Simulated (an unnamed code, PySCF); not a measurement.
# The cost of calculations on C6H10P

C6H10P (SMILES C[PH+]1C=CCC=C1) has 17 atoms, and is taken here with a charge of +1 and with spin multiplicity 1. A run at the CCSD(T)/def2-SVP level (152 basis functions) took 25 s in the unnamed code, on 4 threads of an Arm Neoverse V2.

Neighbour distances: C–P 1.78 to 1.81 Å, C–C 1.33 to 1.49 Å, P–H 1.39 Å, C–H 1.08 to 1.10 Å. NMR calculations, computed with PySCF 2.14.0 (with in-house routines). Settings: pcSseg-1 (176 functions); density fitting. Hardware for each run: 1 thread of an Arm Neoverse V1.
- B97-D: mean C shielding 86.3 ppm, mean H shielding 26.91 ppm, HOMO–LUMO gap 5.14 eV
- PBE0: mean C shielding 87.9 ppm, mean H shielding 26.73 ppm, HOMO–LUMO gap 7.19 eV

Another geometry was used too. Neighbour distances: C–P 1.78 to 1.80 Å, C–C 1.35 to 1.49 Å, P–H 1.42 Å, C–H 1.10 to 1.11 Å. Single points, run with the unnamed code. Each run used 4 threads of an Arm Neoverse V2.
- MP2 (def2-TZVPP, 368 functions; 11 frozen orbitals): 7.8 s; energy −574.74977 hartree, correlation energy −1.11172 hartree
- CCSD(T) (def2-SVP, 152 functions; 11 frozen orbitals): 25 s; energy −574.27892 hartree, correlation energy −1.02271 hartree

No ratio is drawn from the two times, since the runs differ in settings.

Another geometry was used too. Neighbour distances: C–P 1.78 to 1.81 Å, C–C 1.33 to 1.49 Å, P–H 1.38 Å, C–H 1.08 to 1.10 Å. Single point, run with the unnamed code. Settings: def2-SVP (152 functions); no search from other starts. r²SCAN-D4 took 1.9 s on 4 threads of an Arm Neoverse V2. Result: energy −575.29901 hartree.

The CCSD(T)/def2-SVP run was launched with `dft run input.yaml --threads 4 --pin off --max-ram 7830MiB --events-out events.jsonl --progress --plain --runs-dir runs`.

Times are wall-clock times, each measured once on a shared host, where other jobs can slow it. The unnamed code was a development build of December 2026, and later builds may differ in speed. Unless noted, its times include a search for a lower state from other starts. Results belong to these settings; their convergence is not shown here.
